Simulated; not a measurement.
# Timings for CH3ClFSTa: RPBE and PBE0-DH

CH3ClFSTa has 8 atoms, and is taken here with a charge of +1 and with spin multiplicity 2. A run at the PBE0-DH/def2-TZVPP level (244 basis functions) took 19 s, on 4 threads of an AMD EPYC 9R45 (Zen 5). Every run below took under a minute.

Neighbour distances include: Ta–Cl 2.28 Å, Ta–S 2.15 Å, Ta–F 1.86 Å, Ta–C 2.12 Å. Single points, run with an electronic-structure code. Settings: unrestricted; core potential. Hardware for each run: 4 threads of an AMD EPYC 9R45 (Zen 5).

| Method | Basis | Energy (hartree) | Wall time | Notes |
| --- | --- | --- | --- | --- |
| RPBE-D3(BJ) | def2-mTZVP (127 functions) | −1055.11559 | 6.5 s |  |
| PBE0-DH | def2-TZVPP (244 functions) | −1054.57649 | 19 s | 12 frozen orbitals; density fitting |

No cost ratio is given, since the runs differ in settings.

The PBE0-DH/def2-TZVPP run was launched with `dft run in.yaml --threads 4 --pin off --events-out ev --progress --plain --max-ram 10444MiB`.

Each time is the wall time of a single run on a shared host, where other jobs can slow it. The program was a development build of December 2026, and later builds may differ in speed. Unless noted, its times include a search for a lower state from other starts. Results belong to these settings; their convergence is not shown here.
